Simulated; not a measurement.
# CH4NZn at 3 levels of theory: results, times and hardware

CH4NZn (SMILES N[CH2][Zn]) has 7 atoms, and is taken here as neutral and with spin multiplicity 2. A run at the CCSD(T)/def2-SVP level (79 basis functions) needed 33 s, on 1 thread of an Arm Neoverse V1. Every run below took under a minute.

Neighbour distances: Zn–C 2.11 Å, C–N 1.43 Å, N–H 1.02 Å, C–H 1.10 to 1.11 Å. Single points, run with an electronic-structure code. Settings: unrestricted. Each run used 1 thread of an Arm Neoverse V1.

| Method | Basis | Energy (hartree) | Correlation energy (hartree) | Wall time | Notes |
| --- | --- | --- | --- | --- | --- |
| MP2 | def2-TZVPP (182 functions) | −1873.63867 | −1.20932 | 12 s | 7 frozen orbitals |
| CCSD(T) | def2-SVP (79 functions) | −1872.76372 | −0.69192 | 33 s | 7 frozen orbitals |

No ratio is drawn from the two times, since the runs differ in settings.

Another geometry was used too. Neighbour distances: Zn–C 2.24 Å, C–N 1.45 Å, N–H 1.01 to 1.02 Å, C–H 1.09 Å. Single point, run with an electronic-structure code. Settings: def2-SVP (79 functions); unrestricted; no search from other starts. r²SCAN-D4 took 4.8 s on 1 thread of an Arm Neoverse V1. Result: energy −1874.18532 hartree.

The CCSD(T)/def2-SVP run was launched with `dft run input.yaml --threads 1 --pin off --max-ram 2610MiB --events-out events.jsonl --progress --plain --runs-dir runs`.

Times are wall-clock times, each measured once on a host shared with other jobs, which makes it rough. The program was a development build of December 2026, and later builds may differ in speed. Unless noted, its times include a search for a lower state from other starts. Results belong to these settings; their convergence is not shown here.
